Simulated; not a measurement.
# C3H5Al: results and run times by method

C3H5Al has 9 atoms, and is taken here as neutral and with spin multiplicity 1. A geometry optimisation at the r²SCAN/def2-SVP level (85 basis functions) finished in 29 s, on 2 threads of an AMD EPYC 7R13 (Zen 3).

Neighbour distances at the start: Al–C 1.92 Å, C–C 1.20 to 1.43 Å, Al–H 1.59 to 1.66 Å, C–H 1.09 Å. Geometry optimisation, computed with an electronic-structure code. Settings: def2-SVP (85 functions). r²SCAN took 29 s on 2 threads of an AMD EPYC 7R13 (Zen 3). Result: energy −359.42288 hartree, dipole 2.06 D.

Neighbour distances at the start: Al–C 1.89 Å, C–C 1.21 to 1.45 Å, Al–H 1.58 Å, C–H 1.06 to 1.09 Å. Geometry optimisation, run with an electronic-structure code. Settings: def2-SVP (85 functions). PBE-D4 took 23 s on 2 threads of an Arm Neoverse V1. Result: energy −359.22180 hartree, dipole 0.69 D.

The r²SCAN run was launched with `dft run input.yaml --threads 2 --pin off --max-ram 3072MiB --backend cpu --events-out ev --progress --plain --runs-dir out`.

Times are wall-clock times, each measured once on a host shared with other jobs, which makes it rough. The program was a development build of December 2026, and later builds may differ in speed. Unless noted, its times include a search for a lower state from other starts. Results belong to these settings; their convergence is not shown here.
